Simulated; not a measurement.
# CH3BI at 2 levels of theory: results, times and hardware

CH3BI has 6 atoms, and is taken here as neutral and with spin multiplicity 2. A run at the r²SCAN-D4/def2-SVP level (69 basis functions) finished in 3.9 s, on 1 thread of an Arm Neoverse V1.

Neighbour distances: C–I 2.11 Å, B–I 2.20 Å, C–H 1.18 Å, B–H 1.17 to 1.38 Å. Single points, run with an electronic-structure code. Settings: unrestricted. Each one ran with 1 thread of an Arm Neoverse V1.
- r²SCAN-D4 (def2-SVP, 69 functions; no search from other starts; core potential): 3.9 s; energy −362.29209 hartree
- HF (STO-3G, 40 functions): 0.62 s; energy −6913.99626 hartree

No ratio is drawn from the two times, since the runs differ in settings.

The r²SCAN-D4/def2-SVP run was launched with `dft run input.yaml --threads 1 --pin off --max-ram 2610MiB --events-out events.jsonl --progress --plain --runs-dir runs`.

Times are wall-clock times, each measured once on a host shared with other jobs, which makes it rough. The program was a development build of December 2026, and later builds may differ in speed. Unless noted, its times include a search for a lower state from other starts. The results hold for the settings shown, and need not be converged.
